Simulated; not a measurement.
# C2H6AgClSi: results and run times by method

C2H6AgClSi (SMILES C[Si](C)(Cl)[Ag]) has 11 atoms, and is taken here as neutral and with spin multiplicity 3, which need not be its ground state. A run at the PBE0/def2-TZVPD level (257 basis functions) finished in 32 s, on 2 threads of an Intel Xeon at 2.5 GHz (Skylake/Cascade Lake).

Neighbour distances: Ag–Si 2.40 Å, Si–Cl 2.11 Å, Si–C 1.88 Å, C–H 1.10 Å. Single point, run with an electronic-structure code. Settings: def2-TZVPD (257 functions); unrestricted; core potential. PBE0 took 32 s on 2 threads of an Intel Xeon at 2.5 GHz (Skylake/Cascade Lake). Result: energy −976.17687 hartree.

Another geometry was used too. Neighbour distances: Ag–Si 2.50 Å, Si–Cl 2.10 Å, Si–C 1.93 Å, C–H 1.09 Å. Single point, computed with an electronic-structure code. Settings: def2-SVP (125 functions); unrestricted; no search from other starts; core potential. r²SCAN-D4 took 8.4 s on 2 threads of an Intel Xeon at 2.5 GHz (Skylake/Cascade Lake). Result: energy −976.11451 hartree.

The PBE0/def2-TZVPD run was launched with `dft run input.yaml --threads 2 --pin off --max-ram 4350MiB --events-out events.jsonl --progress --plain --runs-dir runs`.

Times are wall-clock times, each measured once on a shared host, where other jobs can slow it. The program was a development build of December 2026, and later builds may differ in speed. Unless noted, its times include a search for a lower state from other starts. The results hold for the settings shown, and need not be converged.
